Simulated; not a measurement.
# How long does CCSD(T) take for AgF2?

AgF2 has 3 atoms, and is taken here with a charge of −1 and with spin multiplicity 3, which need not be its ground state. A run at the CCSD(T)/def2-TZVPPD level (136 basis functions) took 22 s, on 4 threads of an Arm Neoverse V2, building on an earlier run. Every run below took under a minute.

Neighbour distances: Ag–F 2.04 Å. Single points, run with an electronic-structure code. Settings: unrestricted; core potential; started from an earlier run. Each run used 4 threads of an Arm Neoverse V2.

| Method | Basis | Energy (hartree) | Correlation energy (hartree) | Wall time | Notes |
| --- | --- | --- | --- | --- | --- |
| BLYP-D4 | def2-TZVPD (120 functions) | −346.73630 | – | 1.4 s | no search from other starts |
| PBE-D4 | def2-TZVPD (120 functions) | −346.59900 | – | 1.2 s | no search from other starts |
| B97M-V | def2-TZVPD (120 functions) | −346.67897 | – | 3.9 s | no search from other starts |
| r²SCAN-D4 | def2-TZVPD (120 functions) | −346.73838 | – | 2.5 s | no search from other starts |
| HF | def2-TZVPD (120 functions) | −345.03949 | – | 1.1 s | no search from other starts |
| HSE06-D4 | def2-TZVPD (120 functions) | −346.54858 | – | 1.6 s | no search from other starts |
| PBE0-D4 | def2-TZVPD (120 functions) | −346.55772 | – | 2.1 s |  |
| MP2 | def2-TZVPD (120 functions) | −346.04015 | −1.00066 | 1.0 s | 2 frozen orbitals; no search from other starts |
| RPA@PBE | def2-TZVPD (120 functions) | −346.41703 | −1.45484 | 2.0 s | 2 frozen orbitals; no search from other starts |
| CCSD(T) | def2-TZVPPD (136 functions) | −346.24153 | −1.19828 | 22 s | 2 frozen orbitals; no search from other starts |

No ratio to PBE-D4/def2-TZVPD is drawn for the higher levels, because of different settings or a start from an earlier run. The highest filled level lies above zero in at least one run, where the extra charge is then held only by the finite basis.

The CCSD(T)/def2-TZVPPD run was launched with `dft run in.yaml --threads 4 --pin off --events-out ev --progress --plain --max-ram 3916MiB`.

Each time is the wall time of a single run on a host shared with other jobs, which makes it rough. The program was a development build of December 2026, and later builds may differ in speed. Unless noted, its times include a search for a lower state from other starts. The results hold for the settings shown, and need not be converged.
